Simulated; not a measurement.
# How long does CCSD(T) take for CH3F2NSi?

CH3F2NSi (SMILES FC(F)=N[SiH3]) has 8 atoms, and is taken here as neutral and with spin multiplicity 1. A run at the CCSD(T)/def2-TZVPP level (208 basis functions) needed 2.2 min, on 2 threads of an Arm Neoverse V1.

Neighbour distances: Si–N 1.73 Å, C–F 1.31 to 1.32 Å, C–N 1.22 Å, Si–H 1.48 to 1.49 Å. Single points, computed with an electronic-structure code. Each one ran with 2 threads of an Arm Neoverse V1.

| Method | Basis | Energy (hartree) | Correlation energy (hartree) | HOMO–LUMO gap (eV) | Dipole (D) | Wall time | Notes |
| --- | --- | --- | --- | --- | --- | --- | --- |
| BLYP-D4 | def2-TZVPP (208 functions) | −583.94983 | – | 5.73 | – | 2.4 s |  |
| revPBE-D4 | def2-TZVPP (208 functions) | −583.84205 | – | 5.78 | – | 2.4 s |  |
| B97M-V | def2-TZVPP (208 functions) | −583.82640 | – | 6.60 | – | 11 s |  |
| r²SCAN-D4 | def2-TZVPP (208 functions) | −583.82387 | – | 6.35 | 0.80 | 6.0 s | also forces |
| HSE06-D4 | def2-TZVPP (208 functions) | −583.54418 | – | 7.55 | – | 3.6 s |  |
| LC-ωPBE | def2-TZVPP (208 functions) | −583.71842 | – | 13.55 | – | 3.1 s |  |
| PBE0-D4 | def2-TZVPP (208 functions) | −583.56365 | – | 8.34 | – | 3.3 s |  |
| B2PLYP | def2-TZVPP (208 functions) | −583.68170 | – | – | – | 6.0 s | 9 frozen orbitals |
| MP2 | def2-QZVPP (388 functions) | −583.09039 | −1.04691 | – | – | 21 s | 9 frozen orbitals |
| RPA@PBE | def2-TZVPP (208 functions) | −583.47091 | −1.51904 | – | – | 6.0 s | 9 frozen orbitals |
| CCSD(T) | def2-TZVPP (208 functions) | −583.04595 | −1.02445 | – | – | 2.2 min | 9 frozen orbitals |

At the same numerical settings on the same kind of machine, B2PLYP/def2-TZVPP took about 2.5 times as long as BLYP-D4/def2-TZVPP, RPA@PBE/def2-TZVPP about 2.5 times and CCSD(T)/def2-TZVPP about 54 times. No ratio to BLYP-D4/def2-TZVPP is drawn for r²SCAN-D4/def2-TZVPP or MP2/def2-QZVPP, since the runs differ in settings.

The CCSD(T)/def2-TZVPP run was launched with `dft run in.yaml --threads 2 --pin off --events-out ev --progress --plain --max-ram 4352MiB`.

Times are wall-clock times, each measured once on a shared host, where other jobs can slow it. The times of the program are those of a development build of December 2026. Unless noted, its times include a search for a lower state from other starts. The results hold for the settings shown, and need not be converged.
